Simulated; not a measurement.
# Timings for W2S4: PBE, HSE06 and more

The system is a sheet of composition W2S4. A run at the HSE06+SOC level (6 atoms, 6×6×1 k mesh) took 19 min, on 8 threads of an Intel Xeon Platinum 8375C (Ice Lake).

Starting cell: 6 atoms, edges of 3.155, 3.155 and 24.300 Å, angles of 90°, 90° and 120°. Relaxations of the atoms and part of the cell, computed with an electronic-structure code. Settings: a 12×12×1 k mesh; no spin polarisation.

| Method | Basis | Gap (eV) | Wall time | Hardware |
| --- | --- | --- | --- | --- |
| LDA | PAW, 420 eV | 1.33 | 6.4 s | 4 threads, AMD EPYC 9R45 (Zen 5) |
| PBE-D3(BJ) | PAW, 420 eV | 1.35 | 15 s | 4 threads, Arm Neoverse V1 |
| r²SCAN+rVV10 | PAW, 500 eV | 1.55 | 46 s | 4 threads, Arm Neoverse V2 |

No ratio to PBE-D3(BJ) is drawn for r²SCAN+rVV10, since the runs differ in hardware and settings.

Another structure of this composition: 6 atoms, edges of 3.153, 3.153 and 27.282 Å, angles of 90°, 90° and 120°. Single points with analysis of states, computed with an electronic-structure code. Settings: plane waves to 420 eV with fully relativistic PAW; noncollinear spin. Each one ran with 8 threads of an Intel Xeon Platinum 8375C (Ice Lake).

| Method | k mesh | Gap (eV) | Wall time |
| --- | --- | --- | --- |
| PBEsol+SOC | 12×12×1 | 1.33 | 33 s |
| HSE06+SOC | 6×6×1 | 1.93 | 19 min |

No ratio is drawn from the two times, since the runs differ in settings.

The HSE06+SOC run was launched with `dft run input.yaml --threads 8 --pin off --max-ram 24576MiB --backend cpu --events-out ev --progress --plain --runs-dir out`.

Each time is the wall time of a single run on a shared host, where other jobs can slow it. The program was a development build of December 2026, and later builds may differ in speed. With spin, its times can include a search for a lower state. Gaps are read on the k mesh, which can miss the band edges. Results belong to these settings; their convergence is not shown here.
